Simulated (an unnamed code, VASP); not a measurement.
# What PBE and HSE06 cost for Ga16P16H

The system is a supercell of composition Ga16P16H with a charge of −1 per cell. A run at the HSE06 level (33 atoms, 1×1×1 shifted k mesh) took 60 min in VASP, with 1 MPI rank on an Intel Xeon Platinum 8259CL (Cascade Lake).

Cell: 33 atoms, edges of 9.442 Å, angles of 109.5°, 19.64 Å³ per atom. Single points with forces, computed with the unnamed code. Settings: no spin polarisation. Hardware for each run: one NVIDIA H100 GPU and 2 threads of an AMD EPYC 7R13 (Zen 3).
- LDA (plane waves to 420 eV with PAW (an earlier set); 1×1×1 shifted mesh): gap 1.31 eV, largest force 0.122 eV/Å
- PBE (plane waves to 420 eV with PAW (an earlier set); 2×2×2 shifted mesh): gap 0.90 eV, largest force 0.131 eV/Å
- r²SCAN (plane waves to 500 eV with PAW (an earlier set); 1×1×1 shifted mesh): gap 1.69 eV, largest force 0.059 eV/Å

No ratio to PBE is drawn for r²SCAN, since the runs differ in settings.

The cell is the same as above. Single points with forces and stress, run with VASP 6.6.1. Settings: plane waves to 400 eV with PAW (Ga_d, H, P); no spin polarisation.
- PBE (2×2×2 shifted mesh): 12 min with 1 MPI rank on an Intel Xeon; largest force 0.131 eV/Å
- HSE06 (1×1×1 shifted mesh; PRECFOCK = Fast): 60 min with 1 MPI rank on an Intel Xeon Platinum 8259CL (Cascade Lake); largest force 0.104 eV/Å

No ratio is drawn from the two times, since the runs differ in hardware and settings. The time of HSE06 includes a first step with PBE, which took 7.3 min.

Each step of the HSE06 run was launched with `mpirun -np 1 vasp_std > vasp.out`.

Times are wall-clock times, each measured once on a shared host, where other jobs can slow it. The unnamed code was a development build of December 2026. Gaps lie between the cell's highest filled and lowest empty level on the k mesh. The 1×1×1 mesh is coarse, and a denser one would cost more. The results hold for the settings shown, and need not be converged.
